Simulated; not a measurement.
# Timings for Li2F: PBE and PBE0

Li2F has 3 atoms, and is taken here as neutral and with spin multiplicity 2. A run at the PBE0-D4/def2-SVPD level (47 basis functions) took 1.2 s, on 1 thread of an Arm Neoverse V2. Every run below took under ten seconds.

Neighbour distances: Li–F 1.67 Å, Li–Li 2.87 Å. Single point with forces, computed with an electronic-structure code. Settings: def2-SVPD (47 functions); unrestricted. PBE0-D4 took 1.2 s on 1 thread of an Arm Neoverse V2. Result: energy −114.69857 hartree, dipole 9.59 D.

Another geometry was used too. Neighbour distances: Li–F 1.64 Å, Li–Li 2.19 Å. Single point with forces, computed with an electronic-structure code. Settings: def2-TZVPD (74 functions); unrestricted. PBE-D4 took 1.3 s on 1 thread of an Intel Xeon Platinum 8488C (Sapphire Rapids). Result: energy −114.80165 hartree, dipole 7.91 D.

The PBE0-D4/def2-SVPD run was launched with `dft run input.yaml --threads 1 --pin off --max-ram 2560MiB --backend cpu --events-out ev --progress --plain --runs-dir out`.

Times are wall-clock times, each measured once on a shared host, where other jobs can slow it. The times of the program are those of a development build of December 2026. Unless noted, its times include a search for a lower state from other starts. Results belong to these settings; their convergence is not shown here.
